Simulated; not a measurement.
# Timings for C5H5BrN2: HF and r²SCAN

C5H5BrN2 (SMILES C=Cn1ccc(Br)n1) has 13 atoms, and is taken here as neutral and with spin multiplicity 1. A run at the r²SCAN-D4/def2-SVP level (155 basis functions) finished in 7.8 s, on 2 threads of an AMD EPYC (Zen 3).

Neighbour distances include: C–Br 1.87 Å, N–N 1.33 Å, C–N 1.32 to 1.39 Å, C–C 1.32 to 1.41 Å. Single points, run with an electronic-structure code. Hardware for each run: 2 threads of an AMD EPYC (Zen 3).

| Method | Basis | Energy (hartree) | HOMO–LUMO gap (eV) | Wall time | Notes |
| --- | --- | --- | --- | --- | --- |
| r²SCAN-D4 | def2-SVP (155 functions) | −2876.43963 | 4.27 | 7.8 s | no search from other starts |
| HF | STO-3G (58 functions) | −2842.01031 | – | 1.4 s |  |

No cost ratio is given, since the runs differ in settings.

The r²SCAN-D4/def2-SVP run was launched with `dft run input.yaml --threads 2 --pin off --max-ram 5220MiB --events-out events.jsonl --progress --plain --runs-dir runs`.

Times are wall-clock times, each measured once on a shared host, where other jobs can slow it. The times of the program are those of a development build of December 2026. Unless noted, its times include a search for a lower state from other starts. Results belong to these settings; their convergence is not shown here.
